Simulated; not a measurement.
# How long does HSE06 take for InAl3As4?

The system is a periodic cell of composition InAl3As4. A run at the HSE06 level (64 atoms, 1×1×1 shifted k mesh) took 46 s, on one NVIDIA GB300 GPU and 8 threads of an Arm Neoverse V2.

Cell: 64 atoms, edges of 11.547 Å, angles of 90°, 24.06 Å³ per atom. Single point with forces, populations and analysis of states, run with an electronic-structure code. Settings: plane waves to 420 eV with PAW; a 1×1×1 shifted k mesh; no spin polarisation; symmetry off. HSE06 took 46 s on one NVIDIA GB300 GPU and 8 threads of an Arm Neoverse V2. Result: gap 2.58 eV, largest force 0.039 eV/Å.

Starting cell: 64 atoms, space group P1, edges of 11.555 Å, angles of 90°, 24.11 Å³ per atom. Relaxation of the atoms and part of the cell, run with an electronic-structure code. Further output: populations. Settings: plane waves to 420 eV with PAW; a 1×1×1 shifted k mesh; no spin polarisation; symmetry off. PBEsol took 8.6 s on one NVIDIA GB300 GPU and 8 threads of an Arm Neoverse V2. Result: relaxed volume 24.06 Å³/atom, gap 1.80 eV.

The HSE06 run was launched with `dft run in.yaml --threads 8 --pin off --max-ram 118750MiB --runs-dir r --events-out ev --progress --plain --backend cuda --devices 0,`.

Times are wall-clock times, each measured once on a shared host, where other jobs can slow it. Other jobs may have used the GPU too. The times of the program are those of a development build of December 2026. Gaps are read on the k mesh, which can miss the band edges. Results belong to these settings; their convergence is not shown here.
